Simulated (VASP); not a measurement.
# Timings for Nb4W4: PBEsol and r²SCAN

The system is an interface cell of composition Nb4W4. A run at the r²SCAN+rVV10 level (8 atoms, 9×9×1 k mesh) needed 54 min in VASP, with 1 MPI rank on an AMD EPYC (Zen 5).

Cell: 8 atoms, edges of 2.949, 2.949 and 21.025 Å, angles of 90°, 64.1° and 120°. Single point with forces and stress, run with VASP 6.6.1. Settings: plane waves to 400 eV with PAW (Nb_sv, W_sv); a 12×12×2 k mesh; no spin polarisation. PBEsol took 11 min with 1 MPI rank on an Intel Xeon (Emerald Rapids). Result: no gap, largest force 0.023 eV/Å.

Another structure of this composition: 8 atoms, edges of 2.854, 2.854 and 28.203 Å, angles of 90°, 90° and 109.5°. Single point with forces, stress and fields on a grid, run with VASP 6.6.1. Settings: plane waves to 440 eV with PAW (Nb_sv, W_sv); a 9×9×1 k mesh; no spin polarisation. r²SCAN+rVV10 took 54 min with 1 MPI rank on an AMD EPYC (Zen 5). Result: no gap, largest force 0.101 eV/Å.

The time of r²SCAN+rVV10 includes a first step with PBE, which took 14 min.

Each step of the r²SCAN+rVV10 run was launched with `mpirun -np 1 vasp_std > vasp.out`.

Each time is the wall time of a single run on a shared host, where other jobs can slow it. Results belong to these settings; their convergence is not shown here.
